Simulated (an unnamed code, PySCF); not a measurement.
What CCSD(T) cost for C3H10N2

C3H10N2 (SMILES CC(C)NN) has 15 atoms, and is taken here as neutral and with spin multiplicity 1. A run at the CCSD(T)/def2-SVP level (120 basis functions) took 20 s in the unnamed code, on 2 threads of an Arm Neoverse V1.

Neighbour distances include: N–N 1.41 Å, C–N 1.46 Å, C–C 1.53 Å, N–H 1.02 to 1.03 Å. NMR calculations, computed with PySCF 2.14.0 (with in-house routines). Settings: pcSseg-1 (135 functions); density fitting. Each one ran with 1 thread of an Arm Neoverse N1.

Method  Mean C shielding (ppm)  Mean H shielding (ppm)  HOMO–LUMO gap (eV)
BP86    144.1                   29.77                   5.79
PBE0    150.2                   29.83                   7.96

Another geometry was used too. Neighbour distances include: N–N 1.40 Å, C–N 1.45 Å, C–C 1.52 Å, N–H 1.02 to 1.03 Å. Single points, run with the unnamed code. Hardware for each run: 2 threads of an Arm Neoverse V1.

Method   Basis                       Energy (hartree)  Correlation energy (hartree)  Wall time  Notes
MP2      def2-TZVPP (295 functions)  −229.33530        −0.96227                      8.7 s      5 frozen orbitals
CCSD(T)  def2-SVP (120 functions)    −228.98186        −0.86700                      20 s       5 frozen orbitals

No ratio is drawn from the two times, since the runs differ in settings.

Another geometry was used too. Neighbour distances include: N–N 1.47 Å, C–N 1.46 Å, C–C 1.53 Å, N–H 1.02 Å. Single point, computed with the unnamed code. Settings: def2-SVP (120 functions); no search from other starts. r²SCAN-D4 took 2.3 s on 2 threads of an Arm Neoverse V1. Result: energy −229.48541 hartree.

The CCSD(T)/def2-SVP run was launched with:
    dft run input.yaml --threads 2 --pin off --max-ram 4350MiB --events-out events.jsonl --progress --plain --runs-dir runs

Each time is the wall time of a single run on a host shared with other jobs, which makes it rough. The unnamed code was a development build of December 2026, and later builds may differ in speed. Unless noted, its times include a search for a lower state from other starts. Results belong to these settings; their convergence is not shown here.
